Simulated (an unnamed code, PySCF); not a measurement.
# How long does CCSD(T) take for C2H5?

C2H5 has 7 atoms, and is taken here with a charge of −1 and with spin multiplicity 1.

Neighbour distances: C–C 1.47 Å, C–H 1.07 to 1.10 Å. Single points, computed with the unnamed code. Settings: STO-3G (15 functions). Hardware for each run: 1 thread of an Arm Neoverse V1.

| Method | Energy (hartree) | Correlation energy (hartree) | Wall time | Notes |
| --- | --- | --- | --- | --- |
| PBE | −77.85744 | – | 0.95 s |  |
| revPBE | −77.95979 | – | 0.97 s |  |
| r²SCAN | −77.93001 | – | 2.0 s |  |
| HF | −77.39020 | – | 0.08 s |  |
| B3LYP | −77.98612 | – | 0.99 s |  |
| HSE06 | −77.87805 | – | 1.1 s |  |
| PBE0 | −77.88401 | – | 0.93 s |  |
| B2PLYP | −77.80906 | – | 1.2 s | 2 frozen orbitals |
| MP2 | −77.47874 | −0.08855 | 0.08 s | 2 frozen orbitals |
| RPA@PBE | −77.57868 | −0.19684 | 1.4 s | 2 frozen orbitals |
| CCSD(T) | −77.51176 | −0.12157 | 0.12 s | 2 frozen orbitals |
| CCSDT | −77.51204 | −0.12184 | 0.24 s | 2 frozen orbitals |
| CCSDT(Q) | −77.51209 | −0.12189 | 0.28 s | 2 frozen orbitals |
| CCSDTQ | −77.51209 | −0.12190 | 4.5 s | 2 frozen orbitals |
| full CI | −77.51209 | – | 13 s | 2 frozen orbitals |

At the same numerical settings on the same kind of machine, HSE06 took about 0.57 times as long as r²SCAN, RPA@PBE about 0.69 times and full CI about 6.3 times. A ratio under one can come from fewer iterations or a quieter host. No ratio to r²SCAN is drawn for the other higher levels, because of different settings or a very short run. CCSDTQ lies 0.33 millihartree below CCSD(T).

Another geometry was used too. Neighbour distances: C–C 1.52 Å, C–H 1.11 to 1.13 Å. Single points, computed with PySCF 2.14.0 (with in-house routines). Settings: ma-def2-TZVP (100 functions).

| Method | Energy (hartree) | Correlation energy (hartree) | HOMO–LUMO gap (eV) | Notes |
| --- | --- | --- | --- | --- |
| BLYP-D3(BJ) | −79.13165 | – | 0.80 | density fitting |
| r²SCAN-D3(BJ) | −79.11604 | – | 1.44 | density fitting |
| HF | −78.56148 | – | 5.60 | density fitting |
| PBE0-D3(BJ) | −79.06828 | – | 2.15 | density fitting |
| MP2 | −78.93152 | −0.37003 | – | 2 frozen orbitals |
| CCSD(T) | −78.97453 | −0.41303 | – | 2 frozen orbitals |

No ratio to BLYP-D3(BJ) is drawn for the higher levels, because of different hardware or settings or a very short run. The highest filled level lies above zero in at least one run, where the extra charge is then held only by the finite basis. MP2 gives 90 % of the correlation energy of CCSD(T).

The full CI/STO-3G run was launched with `dft run input.yaml --threads 1 --pin off --max-ram 2610MiB --events-out events.jsonl --progress --plain --runs-dir runs`.

Times are wall-clock times, each measured once on a shared host, where other jobs can slow it. The times of the unnamed code are those of a development build of December 2026. Unless noted, its times include a search for a lower state from other starts. Results belong to these settings; their convergence is not shown here.
